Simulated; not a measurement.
# The cost of calculations on Si3HOF

Si3HOF has 6 atoms, and is taken here as neutral and with spin multiplicity 1. A run at the r²SCAN-D4/def2-SVP level (87 basis functions) took 1.6 s, on 1 thread of an Intel Xeon 6975P-C (Granite Rapids). Every run below took under ten seconds.

Neighbour distances: Si–Si 2.34 to 2.76 Å, Si–F 1.64 Å, Si–O 1.67 Å, Si–H 1.45 Å. Single points, computed with an electronic-structure code. Each one ran with 1 thread of an Intel Xeon 6975P-C (Granite Rapids).

| Method | Basis | Energy (hartree) | HOMO–LUMO gap (eV) | Wall time | Notes |
| --- | --- | --- | --- | --- | --- |
| r²SCAN-D4 | def2-SVP (87 functions) | −1043.58863 | 0.64 | 1.6 s | no search from other starts |
| HF | STO-3G (38 functions) | −1029.19345 | – | 0.24 s |  |

No ratio is drawn from the two times, since the runs differ in settings.

The r²SCAN-D4/def2-SVP run was launched with `dft run input.yaml --threads 1 --pin off --max-ram 2610MiB --events-out events.jsonl --progress --plain --runs-dir runs`.

Each time is the wall time of a single run on a shared host, where other jobs can slow it. The times of the program are those of a development build of December 2026. Unless noted, its times include a search for a lower state from other starts. The results hold for the settings shown, and need not be converged.
